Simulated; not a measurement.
# What B97M-V and r²SCAN50 cost for C2H5NO

C2H5NO has 9 atoms, and is taken here with a charge of +1 and with spin multiplicity 2. A run at the r²SCAN50-D3(BJ)-ATM/def2-mTZVP level (96 basis functions) took 12 s, on 2 threads of an Arm Neoverse N1. Every run below took under a minute.

Neighbour distances: C–O 1.43 Å, C–N 1.46 Å, N–H 1.01 Å, C–H 1.10 Å. Single point with forces, computed with an electronic-structure code. Settings: cc-pVTZ (190 functions); restricted open-shell; scalar-relativistic. B97M-V took 41 s on 2 threads of an Arm Neoverse N1. Result: energy −208.95155 hartree.

Another geometry was used too. Neighbour distances: C–O 1.35 to 1.45 Å, C–N 1.45 to 1.48 Å, N–H 1.02 Å, C–H 1.08 to 1.14 Å. The geometry need not be a minimum. Single point, run with an electronic-structure code. Settings: def2-mTZVP (96 functions); unrestricted; scalar-relativistic. r²SCAN50-D3(BJ)-ATM took 12 s on 2 threads of an Arm Neoverse N1. Result: energy −208.78482 hartree.

The r²SCAN50-D3(BJ)-ATM/def2-mTZVP run was launched with `dft run in.yaml --threads 2 --pin off --events-out ev --progress --plain --max-ram 4352MiB`.

Times are wall-clock times, each measured once on a host shared with other jobs, which makes it rough. The times of the program are those of a development build of December 2026. Unless noted, its times include a search for a lower state from other starts. Results belong to these settings; their convergence is not shown here.
